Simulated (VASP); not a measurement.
# What LDA and r²SCAN cost for PrIn3

The system is a crystal of composition PrIn3. A run at the r²SCAN level (4 atoms, 6×6×6 k mesh) finished in 52 min in VASP, with 1 MPI rank on an Intel Xeon.

Cell: 4 atoms, space group Pm-3m, edges of 4.671 Å, angles of 90°, 25.47 Å³ per atom. Single points with populations and fields on a grid, computed with VASP 6.6.1. Settings: spin-polarised.
- LDA (plane waves to 600 eV with PAW (In_d, Pr); 6×6×6 mesh): 5.5 min with 1 MPI rank on an AMD EPYC (Zen 5); no gap, pressure −4.6 GPa, net moment 0.00 μB
- PBEsol (plane waves to 600 eV with PAW (In_d, Pr); 6×6×6 mesh): 20 min with 1 MPI rank on an AMD EPYC (Zen 5); no gap, pressure −2.6 GPa, net moment 0.00 μB
- r²SCAN (plane waves to 800 eV with PAW (In_d, Pr); 6×6×6 mesh): 52 min with 1 MPI rank on an Intel Xeon; no gap, pressure 0.6 GPa, net moment 0.21 μB
- r²SCAN (plane waves to 800 eV with PAW (In_d, Pr); 7×7×7 mesh): 25 min with 1 MPI rank on an Intel Xeon; no gap, pressure −0.2 GPa, net moment 0.00 μB

No ratio to LDA is drawn for r²SCAN (6×6×6 mesh) or r²SCAN (7×7×7 mesh), since the runs differ in hardware and settings. The times of r²SCAN (6×6×6 mesh) and r²SCAN (7×7×7 mesh) include a first step with PBE, which took 26 min and 9.2 min.

Each step of the r²SCAN (6×6×6 mesh) run was launched with `mpirun -np 1 vasp_std > vasp.out`.

Times are wall-clock times, each measured once on a host shared with other jobs, which makes it rough. Some runs may not have reached the lowest state. Results belong to these settings; their convergence is not shown here.
